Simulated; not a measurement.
# How long does r²SCAN take for SeO2?

The system is a crystal of composition SeO2. A relaxation of cell and atoms at the r²SCAN+rVV10 level (3 atoms, 12×12×4 k mesh) took 24 s, on 2 threads of an AMD EPYC 7R13 (Zen 3). Every run below took under a minute.

Starting cell: 3 atoms, space group P-3m1, edges of 3.106, 3.106 and 5.146 Å, angles of 90°, 90° and 120°, 14.33 Å³ per atom. Relaxation of cell and atoms, run with an electronic-structure code. Settings: plane waves to 500 eV with PAW; a 12×12×4 k mesh; no spin polarisation. r²SCAN+rVV10 took 24 s on 2 threads of an AMD EPYC 7R13 (Zen 3). Result: relaxed volume 12.60 Å³/atom, no gap.

Starting cell: 3 atoms, space group P-3m1, edges of 3.211, 3.211 and 5.152 Å, angles of 90°, 90° and 120°, 15.33 Å³ per atom. Relaxation of cell and atoms, run with an electronic-structure code. Settings: plane waves to 420 eV with PAW; a 5×5×3 k mesh; no spin polarisation. PBE took 17 s on 1 thread of an Intel Xeon at 2.5 GHz (Skylake/Cascade Lake). Result: relaxed volume 14.89 Å³/atom, no gap.

A busy host probably lengthened the run of PBE.

The r²SCAN+rVV10 run was launched with `dft run input.yaml --threads 2 --pin off --max-ram 29491MiB --backend cpu --events-out ev --progress --plain --runs-dir out`.

Each time is the wall time of a single run on a host shared with other jobs, which makes it rough. The program was a development build of December 2026, and later builds may differ in speed. The 5×5×3 mesh is coarse, and a denser one would cost more. The results hold for the settings shown, and need not be converged.
